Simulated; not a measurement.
The cost of calculations on AlSO

AlSO has 3 atoms, and is taken here with a charge of +1 and with spin multiplicity 3, which need not be its ground state. A run at the CCSD(T)/def2-QZVPP level (197 basis functions) took 57 s, on 4 threads of an Arm Neoverse V1.

Neighbour distances: S–O 1.60 Å, Al–O 1.72 Å. Single points, computed with an electronic-structure code. Settings: unrestricted.

Method    Basis                       Energy (hartree)  Correlation energy (hartree)  Wall time  Hardware                                              Notes
PBE       cc-pVDZ (50 functions)      −715.14226        –                             7.0 s      1 thread, Intel Xeon Platinum 8581C (Emerald Rapids)
B97M-V    cc-pVDZ (50 functions)      −715.33138        –                             26 s       1 thread, Intel Xeon Platinum 8581C (Emerald Rapids)
r²SCAN    cc-pVDZ (50 functions)      −715.42509        –                             16 s       1 thread, Intel Xeon Platinum 8581C (Emerald Rapids)
HF        cc-pVDZ (50 functions)      −714.03252        –                             1.5 s      1 thread, Intel Xeon Platinum 8581C (Emerald Rapids)
B3LYP     cc-pVDZ (50 functions)      −715.55703        –                             4.5 s      1 thread, Intel Xeon Platinum 8581C (Emerald Rapids)
PBE0      cc-pVDZ (50 functions)      −715.18486        –                             5.0 s      1 thread, Intel Xeon Platinum 8581C (Emerald Rapids)
ωB97M-V   cc-pVDZ (50 functions)      −715.47314        –                             13 s       1 thread, Intel Xeon Platinum 8581C (Emerald Rapids)
B2PLYP    cc-pVDZ (50 functions)      −715.21094        –                             5.5 s      1 thread, Intel Xeon Platinum 8581C (Emerald Rapids)  11 frozen orbitals
RPA@PBE   cc-pVDZ (50 functions)      −714.53473        −0.54530                      9.5 s      1 thread, Intel Xeon Platinum 8581C (Emerald Rapids)  11 frozen orbitals
CCSD(T)   cc-pVDZ (50 functions)      −714.39026        −0.35774                      7.0 s      1 thread, Intel Xeon Platinum 8581C (Emerald Rapids)  11 frozen orbitals
CCSD(T)   def2-TZVPP (115 functions)  −714.53692        −0.45091                      14 s       1 × NVIDIA H100 + 2 threads, AMD EPYC 7R13 (Zen 3)    11 frozen orbitals
CCSD(T)   def2-QZVPP (197 functions)  −714.58938        −0.48153                      57 s       4 threads, Arm Neoverse V1                            11 frozen orbitals
CCSDT(Q)  cc-pVDZ (50 functions)      −714.39259        −0.36006                      52 s       1 thread, Intel Xeon Platinum 8581C (Emerald Rapids)  11 frozen orbitals

No ratio to PBE/cc-pVDZ is drawn for the higher levels, because of different hardware or settings or searches for a lower state. CCSDT(Q)/cc-pVDZ lies 2.33 millihartree below CCSD(T)/cc-pVDZ.

The CCSD(T)/def2-QZVPP run was launched with:
    dft run in.yaml --threads 4 --pin off --events-out ev --progress --plain --max-ram 9574MiB

Times are wall-clock times, each measured once on a shared host, where other jobs can slow it. Other jobs may have used the GPU too. The program was a development build of December 2026, and later builds may differ in speed. Unless noted, its times include a search for a lower state from other starts. Results belong to these settings; their convergence is not shown here.
